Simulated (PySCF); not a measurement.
# Timings for YbNH6: BLYP and CAM-B3LYP

YbNH6 has 8 atoms, and is taken here with a charge of −1 and with spin multiplicity 1. A run at the CAM-B3LYP level (75 basis functions) finished in 4.5 s in PySCF, on 2 threads of an Intel Xeon Platinum 8375C (Ice Lake), building on an earlier run. Every run below took under ten seconds.

Neighbour distances: Yb–N 2.64 Å, Yb–H 2.25 to 2.55 Å, N–H 1.02 to 1.05 Å. Single points with forces, computed with PySCF 2.14.0. Settings: Yb lcecp-0-SVP with ECP60, H def2-SVP, N def2-SVP (75 functions); density fitting; 14 f electrons in the core, outside the multiplicity; started from an earlier run. Each run used 2 threads of an Intel Xeon Platinum 8375C (Ice Lake).

| Method | Energy (hartree) | HOMO–LUMO gap (eV) | Wall time |
| --- | --- | --- | --- |
| BLYP | −91.20373 | 2.95 | 4.2 s |
| CAM-B3LYP | −91.20634 | 6.69 | 4.5 s |

No cost ratio is given, because of a start from an earlier run. The highest filled level lies above zero in at least one run, where the extra charge is then held only by the finite basis.

The CAM-B3LYP run was launched with `OMP_NUM_THREADS=2 python run.py`.

Each time is the wall time of a single run on a host shared with other jobs, which makes it rough. The results hold for the settings shown, and need not be converged.
